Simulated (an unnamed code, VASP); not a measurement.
Mg2ZnO3: results and run times by method

The system is a crystal of composition Mg2ZnO3. A run at the HSE06 level (6 atoms, 6×6×2 k mesh) needed 25 s in the unnamed code, on 4 threads of an AMD EPYC 7R43 (Zen 3).

Cell: 6 atoms, space group P-3m1, edges of 2.991, 2.991 and 7.306 Å, angles of 90°, 90° and 120°, 9.44 Å³ per atom. Single points with forces and stress, run with the unnamed code. Settings: no spin polarisation.

Method  Basis        k mesh   Gap (eV)  Pressure (GPa)  Largest force (eV/Å)  Wall time  Hardware                                                 Notes
PBE     PAW, 420 eV  12×12×4  3.17      6.4             0.124                 3.2 s      4 threads, Arm Neoverse V1                               also bands on a path
r²SCAN  PAW, 500 eV  6×6×2    3.90      0.0             0.000                 4.5 s      4 threads, Intel Xeon at 2.5 GHz (Skylake/Cascade Lake)  also fields on a grid
HF      PAW, 420 eV  6×6×2    14.24     −0.7            0.172                 33 s       4 threads, Arm Neoverse V1                               also bands on a path
HSE06   PAW, 420 eV  6×6×2    4.97      0.0             0.031                 25 s       4 threads, AMD EPYC 7R43 (Zen 3)                         also bands on a path
PBE0    PAW, 420 eV  6×6×2    5.70      0.0             0.029                 28 s       4 threads, Arm Neoverse V1                               also bands on a path

On like hardware and at like settings, PBE0 took about 0.87 times as long as HF. A ratio under one can come from fewer iterations or a quieter host. No ratio to HF is drawn for HSE06, since the runs differ in hardware.

Starting cell: 6 atoms, space group P-3m1, edges of 3.030, 3.030 and 7.395 Å, angles of 90°, 90° and 120°, 9.80 Å³ per atom. Relaxations of cell and atoms, computed with VASP 6.6.1. Settings: plane waves to 600 eV with PAW (Mg, O, Zn); a 12×12×4 k mesh; no spin polarisation.

Method  Relaxed volume (Å³/atom)  Gap (eV)
PBEsol  9.46                      3.05
r²SCAN  9.40                      3.90

The cell relaxes to 9.40 Å³ per atom with r²SCAN, against 9.46 with PBEsol.

The HSE06 run was launched with:
    dft run input.yaml --threads 4 --pin off --max-ram 6451MiB --backend cpu --events-out ev --progress --plain --runs-dir out

Times are wall-clock times, each measured once on a host shared with other jobs, which makes it rough. The unnamed code was a development build of December 2026, and later builds may differ in speed. Gaps are read on the k mesh, which can miss the band edges. The results hold for the settings shown, and need not be converged.
